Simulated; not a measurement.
# Timings for C4H4BClN2: r²SCAN, CCSD(T) and more

C4H4BClN2 (SMILES Bc1nccnc1Cl) has 12 atoms, and is taken here as neutral and with spin multiplicity 1. A run at the CCSD(T)/def2-SVP level (136 basis functions) finished in 14 s, on 2 threads of an Intel Xeon 6975P-C (Granite Rapids). Every run below took under a minute.

Neighbour distances include: C–Cl 1.74 Å, C–N 1.32 to 1.36 Å, C–C 1.40 to 1.43 Å, B–C 1.56 Å. Single points, computed with an electronic-structure code. Each run used 2 threads of an Intel Xeon 6975P-C (Granite Rapids).
- MP2 (def2-TZVPP, 315 functions; 12 frozen orbitals): 13 s; energy −748.25371 hartree, correlation energy −1.29538 hartree
- CCSD(T) (def2-SVP, 136 functions; 12 frozen orbitals): 14 s; energy −747.60961 hartree, correlation energy −1.13163 hartree

No ratio is drawn from the two times, since the runs differ in settings.

Another geometry was used too. Neighbour distances include: C–Cl 1.71 Å, C–N 1.32 to 1.34 Å, C–C 1.39 to 1.41 Å, B–C 1.56 Å. Single point, computed with an electronic-structure code. Settings: def2-SVP (136 functions); no search from other starts. r²SCAN-D4 took 1.6 s on 2 threads of an Intel Xeon 6975P-C (Granite Rapids). Result: energy −748.78987 hartree, HOMO–LUMO gap 2.74 eV.

The CCSD(T)/def2-SVP run was launched with `dft run input.yaml --threads 2 --pin off --max-ram 5220MiB --events-out events.jsonl --progress --plain --runs-dir runs`.

Times are wall-clock times, each measured once on a host shared with other jobs, which makes it rough. The program was a development build of December 2026, and later builds may differ in speed. Unless noted, its times include a search for a lower state from other starts. The results hold for the settings shown, and need not be converged.
